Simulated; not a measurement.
CHOSi at 12 levels of theory: results, times and hardware

CHOSi has 4 atoms, and is taken here with a charge of +1 and with spin multiplicity 5, which need not be its ground state. A run at the CCSD(T)/def2-QZVPP level (214 basis functions) finished in 55 s, on 4 threads of an Arm Neoverse V1. Every run below took under five minutes.

Neighbour distances: Si–C 1.96 Å, C–O 1.19 Å, C–H 1.11 Å. Single points, computed with an electronic-structure code. Settings: unrestricted.

Method    Basis                       Energy (hartree)  Correlation energy (hartree)  Wall time  Hardware                                            Notes
BLYP      cc-pVDZ (51 functions)      −402.85603        –                             1.2 s      1 thread, Arm Neoverse V1
PBE       cc-pVDZ (51 functions)      −402.60767        –                             1.4 s      1 thread, Arm Neoverse V1
r²SCAN    cc-pVDZ (51 functions)      −402.80241        –                             3.4 s      1 thread, Arm Neoverse V1
HF        cc-pVDZ (51 functions)      −401.79103        –                             0.72 s     1 thread, Arm Neoverse V1
B3LYP     cc-pVDZ (51 functions)      −402.88573        –                             1.9 s      1 thread, Arm Neoverse V1
HSE06     cc-pVDZ (51 functions)      −402.61913        –                             2.1 s      1 thread, Arm Neoverse V1
ωB97M-V   cc-pVDZ (51 functions)      −402.80939        –                             8.0 s      1 thread, Arm Neoverse V1
B2PLYP    cc-pVDZ (51 functions)      −402.64479        –                             3.5 s      1 thread, Arm Neoverse V1                           7 frozen orbitals
MP2       def2-SVP (51 functions)     −402.49788        −0.29452                      0.69 s     1 thread, Arm Neoverse V1                           7 frozen orbitals; scalar-relativistic
RPA@PBE   cc-pVDZ (51 functions)      −402.28627        −0.54255                      1.9 s      1 thread, Arm Neoverse V1                           7 frozen orbitals
CCSD(T)   cc-pVDZ (51 functions)      −402.13409        −0.34306                      4.5 s      1 thread, Arm Neoverse V1                           7 frozen orbitals
CCSD(T)   def2-TZVPP (118 functions)  −402.25461        −0.42117                      22 s       1 × NVIDIA H100 + 2 threads, AMD EPYC 7R13 (Zen 3)  7 frozen orbitals
CCSD(T)   def2-QZVPP (214 functions)  −402.29487        −0.44800                      55 s       4 threads, Arm Neoverse V1                          7 frozen orbitals
CCSDT(Q)  cc-pVDZ (51 functions)      −402.13693        −0.34589                      66 s       1 thread, Arm Neoverse V1                           7 frozen orbitals

No ratio to PBE/cc-pVDZ is drawn for the higher levels, because of different hardware or settings or searches for a lower state. CCSDT(Q)/cc-pVDZ lies 2.84 millihartree below CCSD(T)/cc-pVDZ.

The CCSD(T)/def2-QZVPP run was launched with:
    dft run in.yaml --threads 4 --pin off --events-out ev --progress --plain --max-ram 9574MiB

Each time is the wall time of a single run on a shared host, where other jobs can slow it. Other jobs may have used the GPU too. The times of the program are those of a development build of December 2026. Unless noted, its times include a search for a lower state from other starts. Results belong to these settings; their convergence is not shown here.
